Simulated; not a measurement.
# Timings for Al33As32: PBEsol and HSE06

The system is a supercell of composition Al33As32. A run at the HSE06 level (65 atoms, 1×1×1 shifted k mesh) finished in 77 s, on one NVIDIA H100 GPU and 4 threads of an AMD EPYC 7R13 (Zen 3). Every run below took under five minutes.

Cell: 65 atoms, edges of 11.348 Å, angles of 90°, 22.48 Å³ per atom. Single point with forces, populations and analysis of states, run with an electronic-structure code. Settings: plane waves to 420 eV with PAW; a 1×1×1 shifted k mesh; spin-polarised; symmetry off. HSE06 took 77 s on one NVIDIA H100 GPU and 4 threads of an AMD EPYC 7R13 (Zen 3). Result: largest force 0.057 eV/Å.

At one k point in this cell, the results of HSE06 may be off.

Starting cell: 65 atoms, edges of 11.348 Å, angles of 90°, 22.48 Å³ per atom. Its atoms' positions may differ from those above. Relaxation of the atoms, computed with an electronic-structure code. Further output: populations. Settings: plane waves to 420 eV with PAW; a 1×1×1 shifted k mesh; spin-polarised; symmetry off. PBEsol took 24 s on one NVIDIA H100 GPU and 4 threads of an AMD EPYC 7R13 (Zen 3). Result: gap 0.16 eV, net moment 1.00 μB.

The HSE06 run was launched with `dft run in.yaml --threads 4 --pin off --max-ram 42750MiB --runs-dir r --events-out ev --progress --plain --backend cuda --devices 0, --max-vram 37GiB`.

Each time is the wall time of a single run on a shared host, where other jobs can slow it. Other jobs may have used the GPU too. The program was a development build of December 2026, and later builds may differ in speed. With spin, its times can include a search for a lower state. Gaps lie between the cell's highest filled and lowest empty level on the k mesh. Results belong to these settings; their convergence is not shown here.
